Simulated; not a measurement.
# How long does r²SCAN take for CH4FO2Si?

CH4FO2Si (SMILES OCO[SiH]F) has 9 atoms, and is taken here as neutral and with spin multiplicity 2. A run at the r²SCAN-D4/def2-SVP level (94 basis functions) took 2.3 s, on 2 threads of an Arm Neoverse V2. Every run below took under ten seconds.

Neighbour distances include: Si–F 1.62 Å, Si–O 1.61 Å, C–O 1.38 to 1.40 Å, Si–H 1.45 Å. Single points, run with an electronic-structure code. Settings: unrestricted. Each one ran with 2 threads of an Arm Neoverse V2.

| Method | Basis | Energy (hartree) | Wall time | Notes |
| --- | --- | --- | --- | --- |
| r²SCAN-D4 | def2-SVP (94 functions) | −579.84023 | 2.3 s | no search from other starts |
| HF | STO-3G (33 functions) | −571.02586 | 0.14 s |  |

No ratio is drawn from the two times, since the runs differ in settings.

The r²SCAN-D4/def2-SVP run was launched with `dft run input.yaml --threads 2 --pin off --max-ram 4350MiB --events-out events.jsonl --progress --plain --runs-dir runs`.

Times are wall-clock times, each measured once on a shared host, where other jobs can slow it. The program was a development build of December 2026, and later builds may differ in speed. Unless noted, its times include a search for a lower state from other starts. The results hold for the settings shown, and need not be converged.
